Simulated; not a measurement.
Timings for C2H3CuOSe: PBE, PBE0 and more

C2H3CuOSe has 8 atoms, and is taken here as neutral and with spin multiplicity 3, which need not be its ground state. A run at the PBE0-D4/def2-TZVP level (204 basis functions) needed 11 s, on 4 threads of an Arm Neoverse V2, building on an earlier run.

Neighbour distances include: Cu–Se 2.29 Å, C–Se 1.96 Å, Cu–C 1.90 Å, C–O 1.17 Å. Single points, computed with an electronic-structure code. Settings: def2-TZVP (204 functions); unrestricted; no search from other starts; started from an earlier run. Each one ran with 4 threads of an Arm Neoverse V2.

Method     Energy (hartree)  Wall time
PBE-D4     −4194.57702       4.2 s
r²SCAN-D4  −4195.24564       9.5 s
HF         −4191.12600       15 s
LC-ωPBE    −4194.68508       13 s
PBE0-D4    −4194.63485       11 s

No ratio to PBE-D4 is drawn for r²SCAN-D4, LC-ωPBE or PBE0-D4, because of a start from an earlier run.

The PBE0-D4 run was launched with:
    dft run in.yaml --threads 4 --pin off --events-out ev --progress --plain --max-ram 4787MiB

Each time is the wall time of a single run on a host shared with other jobs, which makes it rough. The program was a development build of December 2026, and later builds may differ in speed. Results belong to these settings; their convergence is not shown here.
